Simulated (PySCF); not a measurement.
# How long does PBE0 take for C5H5BrO4?

C5H5BrO4 (SMILES O=COCC(=O)OC=CBr) has 15 atoms, and is taken here as neutral and with spin multiplicity 1. An NMR calculation at the PBE0/6-31G* level (168 basis functions) needed 34 s in PySCF, on 1 thread of an Intel Xeon Platinum 8488C (Sapphire Rapids).

Neighbour distances: C–Br 1.88 Å, C–O 1.19 to 1.42 Å, C–C 1.32 to 1.52 Å, C–H 1.07 to 1.10 Å. NMR calculation, run with PySCF 2.14.0 (with in-house routines). Settings: 6-31G* (168 functions); density fitting. PBE0 took 34 s on 1 thread of an Intel Xeon Platinum 8488C (Sapphire Rapids). Result: mean C shielding 75.4 ppm, mean H shielding 26.12 ppm, HOMO–LUMO gap 6.47 eV.

The geometry is the same as above. Single point, computed with PySCF 2.14.0 (with in-house routines). Settings: def2-SVP (183 functions); density fitting. r²SCAN took 36 s on 1 thread of an Intel Xeon Platinum 8488C (Sapphire Rapids). Result: energy −3067.62585 hartree, HOMO–LUMO gap 4.65 eV, dipole 1.53 D.

Times are wall-clock times, each measured once on a host shared with other jobs, which makes it rough. Results belong to these settings; their convergence is not shown here.
